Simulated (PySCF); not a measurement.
# The cost of calculations on TaHCl4

TaHCl4 has 6 atoms, and is taken here as neutral and with spin multiplicity 1. A run at the CCSD(T)/def2-TZVP level (194 basis functions) finished in 11 min in PySCF, on 2 threads of an Intel Xeon Platinum 8488C (Sapphire Rapids).

Neighbour distances: Ta–Cl 2.27 to 2.30 Å, Ta–H 1.73 Å. Single points, run with PySCF 2.14.0. Settings: density fitting; core potential. Hardware for each run: 2 threads of an Intel Xeon Platinum 8488C (Sapphire Rapids).

| Method | Basis | Energy (hartree) | Correlation energy (hartree) | HOMO–LUMO gap (eV) | Dipole (D) | Wall time | Notes |
| --- | --- | --- | --- | --- | --- | --- | --- |
| PBE-D4 | def2-TZVPP (238 functions) | −1898.01909 | – | 3.39 | 0.53 | 15 s |  |
| SVWN5 | def2-TZVPP (238 functions) | −1892.70652 | – | 3.28 | 0.50 | 11 s |  |
| r²SCAN-D4 | def2-TZVPP (238 functions) | −1898.64706 | – | 3.80 | 0.51 | 24 s |  |
| B3LYP-D4 | def2-TZVPP (238 functions) | −1898.81526 | – | 5.02 | 0.49 | 12 s |  |
| PBE0-D4 | def2-TZVPP (238 functions) | −1898.11497 | – | 5.42 | 0.46 | 11 s |  |
| ωB97M-V | def2-TZVPP (238 functions) | −1898.54366 | – | 9.66 | 0.47 | 50 s |  |
| PBE-QIDH | def2-TZVPP (238 functions) | −1897.68570 | – | – | – | 12 s | 20 frozen orbitals |
| MP2 | def2-TZVPP (238 functions) | −1896.43688 | −1.17294 | – | – | 4.5 s | 20 frozen orbitals |
| CCSD(T) | def2-TZVP (194 functions) | −1896.46080 | −1.20277 | – | – | 11 min | 20 frozen orbitals |

On like hardware and at like settings, ωB97M-V/def2-TZVPP took about 3.4 times as long as PBE-D4/def2-TZVPP, PBE-QIDH/def2-TZVPP about 0.82 times and MP2/def2-TZVPP about 0.31 times. A ratio under one can come from fewer iterations or a quieter host. No ratio to PBE-D4/def2-TZVPP is drawn for CCSD(T)/def2-TZVP, since the runs differ in settings.

The CCSD(T)/def2-TZVP run was launched with `python input.py`.

Times are wall-clock times, each measured once on a shared host, where other jobs can slow it. Results belong to these settings; their convergence is not shown here.
